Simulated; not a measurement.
# CH3F3O2W at 3 levels of theory: results, times and hardware

CH3F3O2W (SMILES C[O][W](=[O])([F])([F])[F]) has 10 atoms, and is taken here as neutral and with spin multiplicity 3, which need not be its ground state. A run at the PBE-QIDH/def2-TZVPD level (307 basis functions) finished in 89 s, on 4 threads of an Arm Neoverse V1. Every run below took under five minutes.

Neighbour distances: W–F 1.86 to 1.87 Å, W–O 1.68 to 1.84 Å, C–O 1.40 Å, C–H 1.09 Å. Single points, run with an electronic-structure code. Settings: core potential. Each run used 4 threads of an Arm Neoverse V1.

| Method | Basis | Energy (hartree) | Wall time | Notes |
| --- | --- | --- | --- | --- |
| revPBE-D3(BJ)-ATM | def2-TZVPP (284 functions) | −557.23384 | 3.1 min | restricted open-shell |
| PBE-QIDH | def2-TZVPD (307 functions) | −556.58276 | 89 s | 6 frozen orbitals; unrestricted |

No cost ratio is given, since the runs differ in settings.

Another geometry was used too. Neighbour distances: W–F 1.87 to 1.88 Å, W–O 1.68 to 1.84 Å, C–O 1.39 Å, C–H 1.10 Å. Single point, computed with an electronic-structure code. Settings: def2-SVPD (194 functions); unrestricted; core potential. PBE0 took 63 s on 2 threads of an Arm Neoverse V1. Result: energy −556.20551 hartree.

The PBE-QIDH/def2-TZVPD run was launched with `dft run in.yaml --threads 4 --pin off --events-out ev --progress --plain --max-ram 11315MiB`.

Times are wall-clock times, each measured once on a host shared with other jobs, which makes it rough. The program was a development build of December 2026, and later builds may differ in speed. Unless noted, its times include a search for a lower state from other starts. Results belong to these settings; their convergence is not shown here.
